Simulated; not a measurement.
# How long does HSE06 take for Ga3Al5N8?

The system is a crystal of composition Ga3Al5N8. A run at the HSE06 level (16 atoms, 4×4×4 k mesh) needed 2.6 min, on 4 threads of an Arm Neoverse V1. Every run below took under five minutes.

Cell: 16 atoms, space group Cm, edges of 5.069, 6.275 and 6.276 Å, angles of 120°, 90° and 90°, 10.80 Å³ per atom. Single points with bands on a path, computed with an electronic-structure code. Settings: no spin polarisation. Hardware for each run: 4 threads of an Arm Neoverse V1.
- PBEsol (plane waves to 420 eV with PAW; 4×4×4 mesh; also forces and stress): 8.4 s; gap 3.19 eV, pressure 0.0 GPa, largest force 0.004 eV/Å
- r²SCAN (plane waves to 500 eV with PAW; 6×4×4 mesh; also forces and stress): 22 s; gap 3.79 eV, pressure −0.7 GPa, largest force 0.075 eV/Å
- HSE06 (plane waves to 420 eV with PAW; 4×4×4 mesh): 2.6 min; gap 4.58 eV

No ratio to PBEsol is drawn for r²SCAN or HSE06, since the runs differ in settings. From PBEsol to HSE06 the gap goes from 3.19 to 4.58 eV.

The HSE06 run was launched with `dft run input.yaml --threads 4 --pin off --max-ram 10240MiB --backend cpu --events-out ev --progress --plain --runs-dir out`.

Times are wall-clock times, each measured once on a shared host, where other jobs can slow it. The times of the program are those of a development build of December 2026. Gaps are read on the k mesh, which can miss the band edges. The results hold for the settings shown, and need not be converged.
